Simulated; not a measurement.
The cost of calculations on CH6FSi2

CH6FSi2 (SMILES F[SiH2][CH-][SiH3]) has 10 atoms, and is taken here with a charge of −1 and with spin multiplicity 1. A run at the r²SCAN-D4/def2-SVPD level (139 basis functions) took 2.5 s, on 2 threads of an Arm Neoverse V2. Every run below took under ten seconds.

Neighbour distances: Si–F 1.66 Å, Si–C 1.82 Å, Si–H 1.48 to 1.51 Å, C–H 1.09 Å. Single points, run with an electronic-structure code. Hardware for each run: 2 threads of an Arm Neoverse V2.

Method     Basis                      Energy (hartree)  Wall time  Notes
r²SCAN-D4  def2-SVPD (139 functions)  −720.20843        2.5 s      no search from other starts
HF         STO-3G (34 functions)      −709.93275        0.10 s

No cost ratio is given, since the runs differ in settings.

The r²SCAN-D4/def2-SVPD run was launched with:
    dft run input.yaml --threads 2 --pin off --max-ram 4350MiB --events-out events.jsonl --progress --plain --runs-dir runs

Times are wall-clock times, each measured once on a host shared with other jobs, which makes it rough. The times of the program are those of a development build of December 2026. Unless noted, its times include a search for a lower state from other starts. Results belong to these settings; their convergence is not shown here.
